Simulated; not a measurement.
# Timings for C4H7N: B97M-V and r²SCAN0

C4H7N has 12 atoms, and is taken here with a charge of +1 and with spin multiplicity 2. A run at the r²SCAN0-D3(BJ)/def2-TZVP level (197 basis functions) took 16 s, on 4 threads of an Arm Neoverse V2.

Neighbour distances: C–N 1.46 Å, C–C 1.30 to 1.50 Å, N–H 1.01 Å, C–H 1.09 to 1.10 Å. Single point with forces, computed with an electronic-structure code. Settings: def2-TZVP (197 functions); unrestricted; scalar-relativistic. r²SCAN0-D3(BJ) took 16 s on 4 threads of an Arm Neoverse V2. Result: energy −210.99528 hartree.

Another geometry was used too. Neighbour distances: C–N 1.63 Å, C–C 1.46 to 1.68 Å, N–H 1.13 Å, C–H 1.22 to 1.23 Å. The geometry need not be a minimum. Single point, computed with an electronic-structure code. Settings: def2-SVPD (156 functions); restricted open-shell. B97M-V took 72 s on 4 threads of an Arm Neoverse V2. Result: energy −210.70097 hartree.

The r²SCAN0-D3(BJ)/def2-TZVP run was launched with `dft run in.yaml --threads 4 --pin off --events-out ev --progress --plain --max-ram 10444MiB`.

Each time is the wall time of a single run on a shared host, where other jobs can slow it. The times of the program are those of a development build of December 2026. Unless noted, its times include a search for a lower state from other starts. Results belong to these settings; their convergence is not shown here.
